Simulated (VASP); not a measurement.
# CoS at 2 levels of theory: results, times and hardware

The system is a periodic cell of composition CoS. A run at the r²SCAN level (4 atoms, 5×5×3 k mesh) finished in 17 min in VASP, with 1 MPI rank on an AMD EPYC (Zen 5).

Starting cell: 4 atoms, edges of 5.995 Å, angles of 33.6°, 14.66 Å³ per atom. Relaxation of the atoms, run with VASP 6.6.1. Further output: populations. Settings: plane waves to 520 eV with PAW (Co, S); a 3×3×3 k mesh; spin-polarised. PBE+U (U = 4.5 eV on Co) took 66 min with 1 MPI rank on an Intel Xeon Platinum 8488C (Sapphire Rapids). Result: gap 0.12 eV, net moment 5.86 μB.

Another cell: 4 atoms, edges of 3.540, 3.540 and 5.685 Å, angles of 90°, 90° and 120°, 15.43 Å³ per atom. Single point with forces, stress, populations and fields on a grid, computed with VASP 6.6.1. Settings: plane waves to 660 eV with PAW (Co, S); a 5×5×3 k mesh; spin-polarised. r²SCAN took 17 min with 1 MPI rank on an AMD EPYC (Zen 5). Result: no gap, pressure −6.4 GPa, largest force 0.171 eV/Å, net moment 0.24 μB.

The time of r²SCAN includes a first step with PBE, which took 2.3 min.

Each step of the r²SCAN run was launched with `mpirun -np 1 vasp_std > vasp.out`.

Times are wall-clock times, each measured once on a host shared with other jobs, which makes it rough. Gaps are read on the k mesh, which can miss the band edges. The 3×3×3 mesh is coarse, and a denser one would cost more. Results belong to these settings; their convergence is not shown here.
